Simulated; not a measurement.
# How long does CCSD(T) take for K5H6?

K5H6 has 11 atoms, and is taken here with a charge of −1 and with spin multiplicity 1. A run at the CCSD(T)/def2-SVPD level (183 basis functions) took 1.8 min, on 4 threads of an Arm Neoverse V1, building on an earlier run. Every run below took under five minutes.

Neighbour distances: K–K 3.48 to 4.97 Å, K–H 2.43 to 2.92 Å. Single points, computed with an electronic-structure code. Settings: no search from other starts. Hardware for each run: 4 threads of an Arm Neoverse V1.

| Method | Basis | Energy (hartree) | Correlation energy (hartree) | HOMO–LUMO gap (eV) | Wall time | Notes |
| --- | --- | --- | --- | --- | --- | --- |
| LDA | def2-TZVPD (234 functions) | −2994.40872 | – | 1.50 | 3.2 s | started from an earlier run |
| BLYP-D4 | def2-TZVPD (234 functions) | −3003.16959 | – | 1.27 | 8.0 s | started from an earlier run |
| r²SCAN-D4 | def2-TZVPD (234 functions) | −3002.98239 | – | 2.00 | 14 s | started from an earlier run |
| HF | STO-3G (71 functions) | −2968.46372 | – | 8.07 | 0.40 s |  |
| PBE0-D4 | def2-TZVPD (234 functions) | −3002.31498 | – | 2.68 | 11 s | started from an earlier run |
| ωB97X-V | def2-TZVPD (234 functions) | −3002.77023 | – | 5.64 | 28 s | started from an earlier run |
| MP2 | def2-TZVPD (234 functions) | −3000.11285 | −0.94470 | – | 6.5 s | 25 frozen orbitals; started from an earlier run |
| CCSD(T) | def2-SVPD (183 functions) | −2999.25844 | −0.47567 | – | 1.8 min | 25 frozen orbitals; started from an earlier run |

No ratio to LDA/def2-TZVPD is drawn for the higher levels, because of different settings or a start from an earlier run. The highest filled level lies above zero in at least one run, where the extra charge is then held only by the finite basis.

The CCSD(T)/def2-SVPD run was launched with `dft run in.yaml --threads 4 --pin off --events-out ev --progress --plain --max-ram 4787MiB`.

Times are wall-clock times, each measured once on a host shared with other jobs, which makes it rough. The times of the program are those of a development build of December 2026. The results hold for the settings shown, and need not be converged.
